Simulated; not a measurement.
# The cost of calculations on C3H4OS

C3H4OS has 9 atoms, and is taken here with a charge of −1 and with spin multiplicity 2. A run at the B97M-V/def2-mTZVP level (115 basis functions) needed 7.5 s, on 2 threads of an Arm Neoverse V1. Every run below took under a minute.

Neighbour distances include: C–S 1.84 Å, C–O 1.40 Å, C–C 1.20 to 1.45 Å, S–H 1.34 Å. Single points, run with an electronic-structure code. Settings: unrestricted. Each run used 2 threads of an Arm Neoverse V1.

| Method | Basis | Energy (hartree) | Wall time | Notes |
| --- | --- | --- | --- | --- |
| SVWN5 | def2-SVPD (142 functions) | −586.80125 | 13 s | also forces |
| B97M-V | def2-mTZVP (115 functions) | −589.93480 | 7.5 s | no search from other starts |

No cost ratio is given, since the runs differ in settings.

The B97M-V/def2-mTZVP run was launched with `dft run in.yaml --threads 2 --pin off --events-out ev --progress --plain --max-ram 4352MiB`.

Each time is the wall time of a single run on a shared host, where other jobs can slow it. The program was a development build of December 2026, and later builds may differ in speed. Unless noted, its times include a search for a lower state from other starts. The results hold for the settings shown, and need not be converged.
